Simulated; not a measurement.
# ZrO2: results and run times by method

The system is a periodic cell of composition ZrO2. A run at the PBE0 level (96 atoms, 1×1×1 shifted k mesh) needed 17 min, on 7 threads of an Arm Neoverse V2.

Cell: 96 atoms, space group P1, edges of 10.513, 10.100 and 10.141 Å, angles of 90°, 11.22 Å³ per atom. Single points with forces, populations and analysis of states, computed with an electronic-structure code. Settings: plane waves to 420 eV with PAW; a 1×1×1 shifted k mesh; no spin polarisation; symmetry off. Each one ran with 7 threads of an Arm Neoverse V2.
- PBEsol (also stress): 71 s; gap 2.05 eV, largest force 14.547 eV/Å
- PBE0: 17 min; gap 4.19 eV, largest force 15.304 eV/Å

No ratio is drawn from the two times, since the runs differ in settings. From PBEsol to PBE0 the gap goes from 2.05 to 4.19 eV. The forces show that the atoms are well away from equilibrium.

Times are wall-clock times, each measured once on a host shared with other jobs, which makes it rough. The times of the program are those of a development build of December 2026. Gaps are read on the k mesh, which can miss the band edges. Results belong to these settings; their convergence is not shown here.
